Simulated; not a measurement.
# AlSi2NH at 3 levels of theory: results, times and hardware

AlSi2NH has 5 atoms, and is taken here with a charge of −1 and with spin multiplicity 1. A run at the CCSD(T)/def2-SVPD level (100 basis functions) finished in 12 s, on 1 thread of an Intel Xeon at 2.7 GHz. Every run below took under a minute.

Neighbour distances: Si–Si 2.18 Å, Al–Si 2.48 Å, Al–N 1.68 Å, N–H 1.01 Å. Single points, computed with an electronic-structure code. Each one ran with 1 thread of an Intel Xeon at 2.7 GHz.
- MP2 (def2-TZVPPD, 198 functions; 16 frozen orbitals): 9.9 s; energy −875.33302 hartree, correlation energy −0.52857 hartree
- CCSD(T) (def2-SVPD, 100 functions; 16 frozen orbitals): 12 s; energy −874.96386 hartree, correlation energy −0.50140 hartree

No ratio is drawn from the two times, since the runs differ in settings.

Another geometry was used too. Neighbour distances: Si–Si 2.19 Å, Al–Si 2.44 to 2.47 Å, Al–N 1.70 Å, N–H 1.02 Å. Single point, computed with an electronic-structure code. Settings: def2-SVPD (100 functions); no search from other starts. r²SCAN-D4 took 2.5 s on 1 thread of an Intel Xeon at 2.7 GHz. Result: energy −876.36844 hartree, HOMO–LUMO gap 1.47 eV.

The CCSD(T)/def2-SVPD run was launched with `dft run input.yaml --threads 1 --pin off --max-ram 2610MiB --events-out events.jsonl --progress --plain --runs-dir runs`.

Each time is the wall time of a single run on a shared host, where other jobs can slow it. The times of the program are those of a development build of December 2026. Unless noted, its times include a search for a lower state from other starts. Results belong to these settings; their convergence is not shown here.
